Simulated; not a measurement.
Timings for Zr32O65: PBE, HSE06 and more

The system is a supercell of composition Zr32O65 with a charge of −1 per cell. A run at the HSE06 level (97 atoms, 1×1×1 k mesh) finished in 3.5 min, on 8 threads of an Intel Xeon 6975P-C (Granite Rapids), building on an earlier run. Every run below took under five minutes.

Cell: 97 atoms, edges of 10.241, 10.241 and 10.568 Å, angles of 90°, 11.43 Å³ per atom. Single points with forces, computed with an electronic-structure code. Settings: a 1×1×1 k mesh; spin-polarised; total moment held. Each one ran with 8 threads of an Intel Xeon 6975P-C (Granite Rapids).

Method  Basis                         Gap (eV)  Largest force (eV/Å)  Net moment (μB)  Wall time  Notes
PBE     PAW (an earlier set), 420 eV  0.98      0.029                 1.00             6.0 s      started from an earlier run
r²SCAN  PAW (an earlier set), 500 eV  1.57      0.210                 1.00             21 s
HSE06   PAW (an earlier set), 420 eV  2.71      0.556                 1.00             3.5 min    started from an earlier run; also populations, field gradients and analysis of states

No ratio to PBE is drawn for r²SCAN or HSE06, since the runs differ in settings. From PBE to HSE06 the gap goes from 0.98 to 2.71 eV.

The HSE06 run was launched with:
    dft run input.yaml --threads 8 --pin off --max-ram 19783MiB --backend cpu --events-out ev --progress --plain --runs-dir out

Times are wall-clock times, each measured once on a host shared with other jobs, which makes it rough. The times of the program are those of a development build of December 2026. With spin, its times can include a search for a lower state. Gaps lie between the cell's highest filled and lowest empty level on the k mesh. Results belong to these settings; their convergence is not shown here.
